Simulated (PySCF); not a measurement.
# Timings for NaSO3: BP86, B3LYP and more

NaSO3 has 5 atoms, and is taken here with a charge of +1 and with spin multiplicity 1. A run at the B3LYP-D3(BJ)/def2-TZVP level (162 basis functions) needed 4.5 s in PySCF, on 1 thread of an Arm Neoverse V1. Every run below took under a minute.

Neighbour distances: Na–S 3.05 Å, S–O 1.42 to 1.45 Å, Na–O 2.55 to 2.58 Å. Single points, run with PySCF 2.14.0 (with in-house routines). Settings: def2-TZVP (162 functions); density fitting. Hardware for each run: 1 thread of an Arm Neoverse V1.

| Method | Energy (hartree) | HOMO–LUMO gap (eV) | Wall time |
| --- | --- | --- | --- |
| BP86-D3(BJ) | −786.10692 | 4.69 | 9.6 s |
| TPSS-D3(BJ) | −786.11342 | 4.93 | 14 s |
| HF | −783.84670 | 15.29 | 1.6 s |
| B3LYP-D3(BJ) | −786.06540 | 6.88 | 4.5 s |
| LC-ωPBE | −785.71815 | 12.64 | 10 s |
| PBE0-D3(BJ) | −785.56850 | 7.52 | 4.9 s |

On like hardware and at like settings, PBE0-D3(BJ) took about 0.52 times as long as BP86-D3(BJ). A ratio under one can come from fewer iterations or a quieter host. No ratio to BP86-D3(BJ) is drawn for TPSS-D3(BJ), since the runs differ in settings.

Each time is the wall time of a single run on a shared host, where other jobs can slow it. Results belong to these settings; their convergence is not shown here.
